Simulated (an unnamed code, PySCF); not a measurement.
The cost of calculations on C2H4N2O2

C2H4N2O2 (SMILES NC(=O)C(N)=O) has 10 atoms, and is taken here as neutral and with spin multiplicity 1. A run at the CCSD(T)/6-31G* level (98 basis functions) needed 6.6 s in the unnamed code, on 1 thread of an AMD EPYC 9R45 (Zen 5).

Neighbour distances: C–O 1.21 Å, C–N 1.34 Å, C–C 1.54 Å, N–H 1.00 to 1.01 Å. Single points, run with the unnamed code.

Method   Basis                     Energy (hartree)  Correlation energy (hartree)  HOMO–LUMO gap (eV)  Wall time  Hardware                         Notes
HF       3-21G (62 functions)      −334.84610        –                             14.39               1.7 s      1 thread, Arm Neoverse N1
B3LYP    6-31G* (98 functions)     −338.60047        –                             5.79                16 s       1 thread, Arm Neoverse N1
PBE0     def2-SVP (104 functions)  −337.99672        –                             6.30                1.3 s      1 thread, AMD EPYC 9R45 (Zen 5)  density fitting
MP2      6-31G* (98 functions)     −337.64883        −0.92503                      –                   0.68 s     1 thread, AMD EPYC 9R45 (Zen 5)  6 frozen orbitals
CCSD     6-31G* (98 functions)     −337.67054        −0.94674                      –                   3.9 s      1 thread, AMD EPYC 9R45 (Zen 5)  6 frozen orbitals
CCSD(T)  6-31G* (98 functions)     −337.70160        −0.97780                      –                   6.6 s      1 thread, AMD EPYC 9R45 (Zen 5)  6 frozen orbitals

No ratio to HF/3-21G is drawn for the higher levels, since the runs differ in hardware or settings. MP2/6-31G* gives 95 % of the correlation energy of CCSD(T)/6-31G*.

The geometry is the same as above. Single points with forces, run with PySCF 2.14.0. Hardware for each run: 1 thread of an Intel Xeon at 2.5 GHz (Skylake/Cascade Lake).

Method  Basis                      Energy (hartree)  HOMO–LUMO gap (eV)
PBE     6-31+G* (116 functions)    −338.24706        3.62
TPSS    def2-TZVP (210 functions)  −338.79621        3.83
HF      def2-SVP (104 functions)   −336.47465        14.58
PBE0    def2-SVP (104 functions)   −337.99668        6.30

The CCSD(T)/6-31G* run was launched with:
    dft run run.yaml --threads 1 --pin off --max-ram 3480MiB --events-out events.jsonl --progress --plain --runs-dir runs

Times are wall-clock times, each measured once on a shared host, where other jobs can slow it. The times of the unnamed code are those of a development build of December 2026. Unless noted, its times include a search for a lower state from other starts. The results hold for the settings shown, and need not be converged.
